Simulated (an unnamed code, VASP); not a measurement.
# What r²SCAN cost for Sn2GeAs4

The system is a crystal of composition Sn2GeAs4. A relaxation of cell and atoms at the r²SCAN+rVV10 level (7 atoms, 6×6×6 k mesh) needed 98 s in the unnamed code, on 4 threads of an Arm Neoverse V2.

Starting cell: 7 atoms, space group I-42m, edges of 6.847 Å, angles of 130.5°, 130.5° and 72.6°, 25.88 Å³ per atom. Relaxation of cell and atoms, run with the unnamed code. Settings: plane waves to 500 eV with PAW; a 6×6×6 k mesh; no spin polarisation. r²SCAN+rVV10 took 98 s on 4 threads of an Arm Neoverse V2. Result: relaxed volume 26.36 Å³/atom, gap 0.27 eV.

The cell is the same as at the start above. Single point with forces and stress, computed with VASP 6.6.1. Settings: plane waves to 500 eV with PAW (As, Ge_d, Sn_d); a 6×6×6 k mesh; no spin polarisation; PBEsol. Result: no gap, pressure 0.1 GPa, largest force 0.023 eV/Å.

The r²SCAN+rVV10 run was launched with `dft run input.yaml --threads 4 --pin off --max-ram 4608MiB --backend cpu --events-out ev --progress --plain --runs-dir out`.

Times are wall-clock times, each measured once on a shared host, where other jobs can slow it. The unnamed code was a development build of December 2026, and later builds may differ in speed. Gaps are read on the k mesh, which can miss the band edges. The results hold for the settings shown, and need not be converged.
